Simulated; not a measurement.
# C18H12 at 2 levels of theory: results, times and hardware

C18H12 (SMILES c1ccc2cc3cc4ccccc4cc3cc2c1) has 30 atoms, and is taken here as neutral and with spin multiplicity 3, which need not be its ground state. A run at the PBE0-D4/def2-TZVP level (630 basis functions) finished in 49 s, on 8 threads of an Intel Xeon Platinum 8259CL (Cascade Lake). Every run below took under a minute.

Neighbour distances: C–C 1.38 to 1.46 Å, C–H 1.10 Å. Single points, computed with an electronic-structure code. Settings: def2-TZVP (630 functions); unrestricted; no search from other starts; density fitting. Each run used 8 threads of an Intel Xeon Platinum 8259CL (Cascade Lake).

| Method | Energy (hartree) | Wall time | Notes |
| --- | --- | --- | --- |
| PBE-D4 | −692.50730 | 17 s | started from an earlier run |
| PBE0-D4 | −692.55620 | 49 s |  |

No cost ratio is given, since the runs differ in settings.

The PBE0-D4 run was launched with `dft run in.yaml --threads 8 --pin off --events-out ev --progress --plain --max-ram 19148MiB`.

Each time is the wall time of a single run on a host shared with other jobs, which makes it rough. The times of the program are those of a development build of December 2026. The results hold for the settings shown, and need not be converged.
